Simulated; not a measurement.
CH6SSi: results and run times by method

CH6SSi has 9 atoms, and is taken here with a charge of +1 and with spin multiplicity 2. A run at the CCSD(T)/def2-TZVPP level (199 basis functions) took 64 s, on 4 threads of an Arm Neoverse V2.

Neighbour distances: Si–S 2.12 Å, C–S 1.82 Å, Si–H 1.48 to 1.49 Å, C–H 1.09 Å. Single points, run with an electronic-structure code. Settings: unrestricted. Each one ran with 4 threads of an Arm Neoverse V2.

Method     Basis                       Energy (hartree)  Correlation energy (hartree)  Wall time  Notes
PBE-D4     def2-TZVPP (199 functions)  −728.73897        –                             2.0 s
r²SCAN-D4  def2-TZVPP (199 functions)  −729.03884        –                             3.4 s
B3LYP-D4   def2-TZVPP (199 functions)  −729.17128        –                             2.3 s
PBE0-D4    def2-TZVPP (199 functions)  −728.80754        –                             2.4 s
ωB97M-V    def2-TZVPP (199 functions)  −729.03247        –                             7.0 s
B2PLYP     def2-TZVPP (199 functions)  −728.82383        –                             3.3 s      11 frozen orbitals
MP2        def2-QZVPP (377 functions)  −728.08147        −0.47733                      11 s       11 frozen orbitals
CCSD(T)    def2-TZVPP (199 functions)  −728.10142        −0.51997                      64 s       11 frozen orbitals

No ratio to PBE-D4/def2-TZVPP is drawn for the higher levels, because of different settings or searches for a lower state.

The CCSD(T)/def2-TZVPP run was launched with:
    dft run in.yaml --threads 4 --pin off --events-out ev --progress --plain --max-ram 10444MiB

Times are wall-clock times, each measured once on a shared host, where other jobs can slow it. The program was a development build of December 2026, and later builds may differ in speed. Unless noted, its times include a search for a lower state from other starts. The results hold for the settings shown, and need not be converged.
